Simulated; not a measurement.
# How long does CCSDT(Q) take for CHAlP?

CHAlP has 4 atoms, and is taken here as neutral and with spin multiplicity 2. A run at the CCSDT(Q)/cc-pVDZ level (55 basis functions) took 4.7 min, on 1 thread of an Intel Xeon at 2.5 GHz. Every run below took under five minutes.

Neighbour distances: Al–P 2.42 Å, C–P 1.74 Å, Al–C 1.87 Å, C–H 1.08 Å. Single points, computed with an electronic-structure code. Settings: cc-pVDZ (55 functions); unrestricted. Hardware for each run: 1 thread of an Intel Xeon at 2.5 GHz.

| Method | Energy (hartree) | Correlation energy (hartree) | Dipole (D) | Wall time | Notes |
| --- | --- | --- | --- | --- | --- |
| PBE | −622.05328 | – | – | 22 s |  |
| r²SCAN | −622.31859 | – | 1.55 | 28 s | also forces |
| HF | −621.02497 | – | – | 6.5 s |  |
| B3LYP | −622.43022 | – | – | 11 s |  |
| CAM-B3LYP | −622.37041 | – | – | 12 s |  |
| ωB97X-V | −622.27564 | – | – | 32 s |  |
| B2PLYP | −622.10073 | – | – | 14 s | 11 frozen orbitals |
| MP2 | −621.28387 | −0.25890 | – | 1.6 s | 11 frozen orbitals; no search from other starts |
| RPA@PBE | −621.48556 | −0.49360 | – | 27 s | 11 frozen orbitals |
| BCCD(T) | −621.34793 | −0.32296 | – | 43 s | 11 frozen orbitals; also forces |
| CCSDT(Q) | −621.35075 | −0.32577 | – | 4.7 min | 11 frozen orbitals |

No ratio to PBE is drawn for the higher levels, because of different settings or searches for a lower state. ⟨S²⟩ of the unrestricted determinant reaches 1.20, against 0.75 for a pure spin state. The T1 diagnostic reaches 0.087, so coupled cluster is less dependable here than usual.

The CCSDT(Q) run was launched with `dft run in.yaml --threads 1 --pin off --events-out ev --progress --plain --max-ram 2393MiB`.

Each time is the wall time of a single run on a shared host, where other jobs can slow it. The program was a development build of December 2026, and later builds may differ in speed. Unless noted, its times include a search for a lower state from other starts. The results hold for the settings shown, and need not be converged.
